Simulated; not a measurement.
# What PBE and CCSD(T) cost for InSiH2OBrF2

InSiH2OBrF2 has 8 atoms, and is taken here with a charge of +1 and with spin multiplicity 2. A run at the CCSD(T)/def2-TZVPP level (261 basis functions) needed 42 s, on one NVIDIA H100 GPU and 2 threads of an AMD EPYC 7R13 (Zen 3).

Neighbour distances include: In–O 2.02 Å, Si–Br 2.21 Å, Si–F 1.58 Å, Si–O 1.58 Å. Single points, run with an electronic-structure code. Settings: unrestricted; core potential.

| Method | Basis | Energy (hartree) | Correlation energy (hartree) | Wall time | Hardware | Notes |
| --- | --- | --- | --- | --- | --- | --- |
| PBE-D4 | def2-TZVPP (261 functions) | −3329.11288 | – | 49 s | 2 threads, AMD EPYC 7R13 (Zen 3) |  |
| r²SCAN-D4 | def2-TZVPP (261 functions) | −3329.82546 | – | 80 s | 2 threads, AMD EPYC 7R13 (Zen 3) |  |
| B3LYP-D4 | def2-TZVPP (261 functions) | −3330.02391 | – | 1.8 min | 2 threads, AMD EPYC 7R13 (Zen 3) |  |
| PBE0-D4 | def2-TZVPP (261 functions) | −3329.20989 | – | 1.7 min | 2 threads, AMD EPYC 7R13 (Zen 3) |  |
| ωB97M-V | def2-TZVPP (261 functions) | −3329.60671 | – | 3.4 min | 2 threads, AMD EPYC 7R13 (Zen 3) |  |
| B2PLYP | def2-TZVPP (261 functions) | −3329.02606 | – | 2.4 min | 2 threads, AMD EPYC 7R13 (Zen 3) | 21 frozen orbitals |
| MP2 | def2-QZVPP (472 functions) | −3327.51556 | −1.94862 | 21 s | 1 × NVIDIA H100 + 2 threads, AMD EPYC 7R13 (Zen 3) | 21 frozen orbitals |
| CCSD(T) | def2-TZVPP (261 functions) | −3326.91833 | −1.42659 | 42 s | 1 × NVIDIA H100 + 2 threads, AMD EPYC 7R13 (Zen 3) | 21 frozen orbitals |

No ratio to PBE-D4/def2-TZVPP is drawn for the higher levels, because of different hardware or settings or searches for a lower state. The T1 diagnostic reaches 0.062, so coupled cluster is less dependable here than usual.

The CCSD(T)/def2-TZVPP run was launched with `dft run in.yaml --threads 2 --pin off --events-out ev --progress --plain --max-ram 32768MiB --backend cuda --devices 0, --max-vram 18GiB`.

Each time is the wall time of a single run on a host shared with other jobs, which makes it rough. Other jobs may have used the GPU too. The times of the program are those of a development build of December 2026. Unless noted, its times include a search for a lower state from other starts. Results belong to these settings; their convergence is not shown here.
